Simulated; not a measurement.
# Timings for CH4O2Si: PBE, CCSD(T) and more

CH4O2Si has 8 atoms, and is taken here as neutral and with spin multiplicity 1. A run at the CCSD(T)/def2-TZVPP level (191 basis functions) needed 51 s, on 2 threads of an Arm Neoverse V2. Every run below took under a minute.

Neighbour distances: Si–C 1.85 Å, C–O 1.31 to 1.33 Å, Si–H 1.50 to 1.51 Å, O–H 0.97 Å. Single points, run with an electronic-structure code. Each run used 2 threads of an Arm Neoverse V2.

| Method | Basis | Energy (hartree) | Correlation energy (hartree) | HOMO–LUMO gap (eV) | Wall time | Notes |
| --- | --- | --- | --- | --- | --- | --- |
| LDA | def2-TZVPP (191 functions) | −477.89136 | – | – | 1.1 s |  |
| PBE-D4 | def2-TZVPP (191 functions) | −480.13682 | – | – | 1.7 s |  |
| B97M-V | def2-TZVPP (191 functions) | −480.36498 | – | – | 7.0 s |  |
| r²SCAN-D4 | def2-TZVPP (191 functions) | −480.36298 | – | – | 3.5 s |  |
| HF | STO-3G (28 functions) | −472.90413 | – | – | 0.10 s |  |
| B3LYP-D4 | def2-TZVPP (191 functions) | −480.51484 | – | – | 2.4 s |  |
| PBE0-D4 | def2-TZVPP (191 functions) | −480.15742 | – | 4.35 | 2.3 s |  |
| ωB97M-V | def2-TZVPP (191 functions) | −480.39589 | – | – | 7.5 s |  |
| B2PLYP | def2-TZVPP (191 functions) | −480.22692 | – | – | 4.7 s | 8 frozen orbitals |
| MP2 | def2-QZVPP (361 functions) | −479.70393 | −0.81343 | – | 16 s | 8 frozen orbitals |
| RPA@PBE | def2-TZVPP (191 functions) | −480.03827 | −1.22273 | – | 4.0 s | 8 frozen orbitals |
| CCSD(T) | def2-TZVPP (191 functions) | −479.68978 | −0.81684 | – | 51 s | 8 frozen orbitals |

With matching settings and hardware, B2PLYP/def2-TZVPP took about 2.7 times as long as PBE-D4/def2-TZVPP, RPA@PBE/def2-TZVPP about 2.3 times and CCSD(T)/def2-TZVPP about 30 times. No ratio to PBE-D4/def2-TZVPP is drawn for MP2/def2-QZVPP, since the runs differ in settings.

The CCSD(T)/def2-TZVPP run was launched with `dft run in.yaml --threads 2 --pin off --events-out ev --progress --plain --max-ram 4352MiB`.

Each time is the wall time of a single run on a host shared with other jobs, which makes it rough. The program was a development build of December 2026, and later builds may differ in speed. Unless noted, its times include a search for a lower state from other starts. Results belong to these settings; their convergence is not shown here.
